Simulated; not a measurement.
# What r²SCAN and CCSD(T) cost for C3H8SeSi

C3H8SeSi (SMILES C=C(C)[Se][SiH3]) has 13 atoms, and is taken here as neutral and with spin multiplicity 1. A run at the CCSD(T)/def2-SVP level (132 basis functions) took 17 s, on 4 threads of an Arm Neoverse V1.

Neighbour distances include: Si–Se 2.30 Å, C–Se 1.95 Å, C–C 1.35 to 1.50 Å, Si–H 1.50 to 1.51 Å. Single points, run with an electronic-structure code. Each one ran with 4 threads of an Arm Neoverse V1.
- MP2 (def2-TZVPP, 295 functions; 17 frozen orbitals): 7.5 s; energy −2807.98912 hartree, correlation energy −0.90625 hartree
- CCSD(T) (def2-SVP, 132 functions; 17 frozen orbitals): 17 s; energy −2807.39008 hartree, correlation energy −0.83696 hartree

No cost ratio is given, since the runs differ in settings.

Another geometry was used too. Neighbour distances include: Si–Se 2.28 Å, C–Se 1.94 Å, C–C 1.32 to 1.49 Å, Si–H 1.46 Å. Single point, computed with an electronic-structure code. Settings: def2-SVP (132 functions); no search from other starts. r²SCAN-D4 took 1.9 s on 4 threads of an Arm Neoverse V1. Result: energy −2809.58990 hartree.

The CCSD(T)/def2-SVP run was launched with `dft run input.yaml --threads 4 --pin off --max-ram 7830MiB --events-out events.jsonl --progress --plain --runs-dir runs`.

Each time is the wall time of a single run on a host shared with other jobs, which makes it rough. The times of the program are those of a development build of December 2026. Unless noted, its times include a search for a lower state from other starts. Results belong to these settings; their convergence is not shown here.
